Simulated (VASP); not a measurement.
# Timings for NbAl31P32: PBEsol and HSE06

The system is a supercell of composition NbAl31P32 with a charge of +1 per cell. A run at the HSE06 level (64 atoms, 1×1×1 k mesh) needed 7.2 min in VASP, with 4 MPI ranks on an Intel Xeon Platinum 8488C (Sapphire Rapids). Every run below took under ten minutes.

Cell: 64 atoms, edges of 10.940 Å, angles of 90°, 20.46 Å³ per atom. Single points with forces, stress and populations, computed with VASP 6.6.1. Settings: plane waves to 400 eV with PAW (Al, Nb_sv, P); a 1×1×1 k mesh; spin-polarised.

| Method | Largest force (eV/Å) | Net moment (μB) | Wall time | Hardware | Notes |
| --- | --- | --- | --- | --- | --- |
| PBEsol | 0.270 | 1.00 | 8.7 min | 1 MPI rank, Intel Xeon Platinum 8488C (Sapphire Rapids) |  |
| HSE06 | 0.229 | 1.00 | 7.2 min | 4 MPI ranks, Intel Xeon Platinum 8488C (Sapphire Rapids) | PRECFOCK = Fast |

No cost ratio is given, since the runs differ in hardware and settings. The time of HSE06 includes a first step with PBE, which took 1.8 min.

Each step of the HSE06 run was launched with `mpirun -np 4 vasp_gam > vasp.out`.

Times are wall-clock times, each measured once on a host shared with other jobs, which makes it rough. Results belong to these settings; their convergence is not shown here.
